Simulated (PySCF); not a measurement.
# C5H7 at 4 levels of theory: results, times and hardware

C5H7 (SMILES C1=CC[CH+]C1) has 12 atoms, and is taken here with a charge of +1 and with spin multiplicity 1. A run at the PBE0-D3(BJ)/def2-TZVP level (197 basis functions) took 11 s in PySCF, on 1 thread of an Arm Neoverse N1.

Neighbour distances: C–C 1.34 to 1.49 Å, C–H 1.09 to 1.12 Å. Single points, run with PySCF 2.14.0 (with in-house routines). Settings: density fitting.
- LDA (def2-TZVP, 197 functions): 23 s on 1 thread of an Arm Neoverse N1; energy −192.64873 hartree, HOMO–LUMO gap 1.86 eV
- r²SCAN-D3(BJ) (aug-cc-pVDZ, 178 functions): 20 s on 1 thread of an Arm Neoverse V2; energy −194.29909 hartree, HOMO–LUMO gap 2.06 eV
- BHandHLYP (def2-TZVP, 197 functions): 11 s on 1 thread of an Arm Neoverse N1; energy −194.33907 hartree, HOMO–LUMO gap 5.66 eV
- PBE0-D3(BJ) (def2-TZVP, 197 functions): 11 s on 1 thread of an Arm Neoverse N1; energy −194.23283 hartree, HOMO–LUMO gap 3.69 eV

On like hardware and at like settings, PBE0-D3(BJ)/def2-TZVP took about 0.47 times as long as LDA/def2-TZVP. A ratio under one can come from fewer iterations or a quieter host. No ratio to LDA/def2-TZVP is drawn for r²SCAN-D3(BJ)/aug-cc-pVDZ, since the runs differ in hardware and settings.

Each time is the wall time of a single run on a shared host, where other jobs can slow it. Results belong to these settings; their convergence is not shown here.
